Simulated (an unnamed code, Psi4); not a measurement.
# The cost of calculations on AlPH6

AlPH6 has 8 atoms, and is taken here as neutral and with spin multiplicity 3, which need not be its ground state. A run at the MP3/aug-cc-pVDZ level (108 basis functions) finished in Psi4.

Neighbour distances: Al–P 2.51 Å, P–H 1.42 Å, Al–H 1.61 Å. Single points, computed with the unnamed code. Settings: unrestricted; no search from other starts. Each one ran with 4 threads of an Arm Neoverse V2.

| Method | Basis | Energy (hartree) | Wall time | Notes |
| --- | --- | --- | --- | --- |
| PBE-D4 | def2-TZVP (110 functions) | −586.84949 | 3.2 s | started from an earlier run |
| r²SCAN-D4 | def2-TZVP (110 functions) | −587.09082 | 4.5 s | started from an earlier run |
| PBE0-D4 | def2-TZVP (110 functions) | −586.89509 | 2.7 s |  |
| PBE0-DH | 6-31G (38 functions) | −586.69244 | 2.1 s | 10 frozen orbitals; also forces |

No ratio to PBE-D4/def2-TZVP is drawn for r²SCAN-D4/def2-TZVP, PBE0-D4/def2-TZVP or PBE0-DH/6-31G, because of different settings or a start from an earlier run.

Another geometry was used too. Neighbour distances: Al–P 2.51 Å, P–H 1.38 Å, Al–H 1.57 Å. Single points, computed with Psi4 1.11. Settings: aug-cc-pVDZ (108 functions); unrestricted.

| Method | Energy (hartree) | Correlation energy (hartree) | Dipole (D) | Notes |
| --- | --- | --- | --- | --- |
| ωB97X-V | −587.00187 | – | 5.23 |  |
| DSD-PBEP86 | −586.50697 | – | – | 10 frozen orbitals; density fitting for correlation |
| MP3 | −586.13718 | −0.26707 | – | 10 frozen orbitals |

No ratio to ωB97X-V is drawn for DSD-PBEP86 or MP3, since the runs differ in hardware and settings.

The MP3/aug-cc-pVDZ run was launched with `psi4 -n 1 calc.dat calc.out`.

Each time is the wall time of a single run on a host shared with other jobs, which makes it rough. The times of the unnamed code are those of a development build of December 2026. The results hold for the settings shown, and need not be converged.
